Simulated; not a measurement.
Timings for NaLaMoMnO6: PBE and r²SCAN

The system is a periodic cell of composition NaLaMoMnO6. A run at the r²SCAN level (10 atoms, 6×6×6 k mesh) finished in 6.4 min, on 1 thread of an Intel Xeon Platinum 8559C (Emerald Rapids).

Starting cell: 10 atoms, space group P1, edges of 5.140, 5.906 and 5.925 Å, angles of 61.6°, 77.5° and 89.3°, 15.36 Å³ per atom. Relaxation of cell and atoms, computed with an electronic-structure code. Further output: populations. Settings: plane waves to 420 eV with PAW; a 4×4×4 k mesh; spin-polarised. PBE took 9.9 min on 1 thread of an Intel Xeon Platinum 8559C (Emerald Rapids). Result: relaxed volume 14.93 Å³/atom, gap 0.87 eV, net moment 3.00 μB.

Another cell: 10 atoms, space group P1, edges of 5.109, 5.694 and 5.920 Å, angles of 118°, 98.9° and 92.5°, 14.90 Å³ per atom. Single point with forces, stress and populations, run with an electronic-structure code. Settings: plane waves to 500 eV with PAW; a 6×6×6 k mesh; spin-polarised. r²SCAN took 6.4 min on 1 thread of an Intel Xeon Platinum 8559C (Emerald Rapids). Result: gap 1.13 eV, pressure −2.1 GPa, largest force 0.429 eV/Å, net moment 3.00 μB.

The r²SCAN run was launched with:
    dft run input.yaml --threads 1 --pin off --max-ram 2816MiB --backend cpu --events-out ev --progress --plain --runs-dir out

Each time is the wall time of a single run on a host shared with other jobs, which makes it rough. The program was a development build of December 2026, and later builds may differ in speed. With spin, its times can include a search for a lower state. Gaps are read on the k mesh, which can miss the band edges. Some runs may not have reached the lowest state. Results belong to these settings; their convergence is not shown here.
